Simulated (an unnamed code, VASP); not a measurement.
# SnO2 at 2 levels of theory: results, times and hardware

The system is a periodic cell of composition SnO2. A run at the r²SCAN level (6 atoms, 6×6×9 k mesh) needed 6.2 min in VASP, with 1 MPI rank on an Intel Xeon.

Cell: 6 atoms, edges of 4.723, 4.723 and 3.190 Å, angles of 90°, 11.86 Å³ per atom. Single point with forces and stress, computed with the unnamed code. Settings: plane waves to 560 eV with PAW; a 6×6×9 k mesh; no spin polarisation; LDA. Result: gap 1.16 eV, pressure 0.0 GPa, largest force 0.213 eV/Å.

Another cell: 6 atoms, edges of 4.760, 4.760 and 3.201 Å, angles of 90°, 12.09 Å³ per atom. Single point with forces and stress, run with VASP 6.6.1. Settings: plane waves to 660 eV with PAW (O, Sn_d); a 6×6×9 k mesh; no spin polarisation. r²SCAN took 6.2 min with 1 MPI rank on an Intel Xeon. Result: gap 1.80 eV, pressure 0.9 GPa, largest force 0.248 eV/Å.

The time of r²SCAN includes a first step with PBE, which took 94 s.

Each step of the r²SCAN run was launched with `mpirun -np 1 vasp_std > vasp.out`.

Each time is the wall time of a single run on a host shared with other jobs, which makes it rough. Gaps are read on the k mesh, which can miss the band edges. The results hold for the settings shown, and need not be converged.
